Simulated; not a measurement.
# What PBE and PBE0 cost for B2H2F4

B2H2F4 has 8 atoms, and is taken here as neutral and with spin multiplicity 3, which need not be its ground state. A run at the PBE0-D4/def2-TZVP level (198 basis functions) needed 9.0 s, on 4 threads of an Arm Neoverse V2. Every run below took under ten seconds.

Neighbour distances: B–F 1.33 Å, B–B 1.80 Å, B–H 1.36 Å. Single points, computed with an electronic-structure code. Settings: def2-TZVP (198 functions); unrestricted; no search from other starts. Hardware for each run: 4 threads of an Arm Neoverse V2.
- PBE-D4 (started from an earlier run): 2.5 s; energy −449.95227 hartree
- r²SCAN-D4 (started from an earlier run): 6.5 s; energy −450.20721 hartree
- PBE0-D4: 9.0 s; energy −449.94123 hartree

No ratio to PBE-D4 is drawn for r²SCAN-D4 or PBE0-D4, because of different settings or a start from an earlier run.

The PBE0-D4 run was launched with `dft run in.yaml --threads 4 --pin off --events-out ev --progress --plain --max-ram 3916MiB`.

Each time is the wall time of a single run on a shared host, where other jobs can slow it. The times of the program are those of a development build of December 2026. The results hold for the settings shown, and need not be converged.
